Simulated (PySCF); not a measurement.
How long does PBE0 take for C5H13PS2?

C5H13PS2 (SMILES CCC[PH](=S)CSC) has 21 atoms, and is taken here as neutral and with spin multiplicity 1. An NMR calculation at the PBE0/pcSseg-1 level (222 basis functions) finished in 50 s in PySCF, on 1 thread of an Arm Neoverse V2. Every run below took under five minutes.

Neighbour distances include: P–S 1.95 Å, C–S 1.81 Å, C–P 1.83 to 1.84 Å, C–C 1.52 Å. NMR calculations, computed with PySCF 2.14.0 (with in-house routines). Settings: pcSseg-1 (222 functions); density fitting. Hardware for each run: 1 thread of an Arm Neoverse V2.

Method     Mean C shielding (ppm)  Mean H shielding (ppm)  HOMO–LUMO gap (eV)  Wall time  Notes
CAM-B3LYP  157.8                   29.29                   8.97                62 s
PBE0       160.3                   29.05                   7.11                50 s       continuum solvent, dichloromethane; also field gradients

No cost ratio is given, since the runs differ in settings.

Each time is the wall time of a single run on a host shared with other jobs, which makes it rough. Results belong to these settings; their convergence is not shown here.
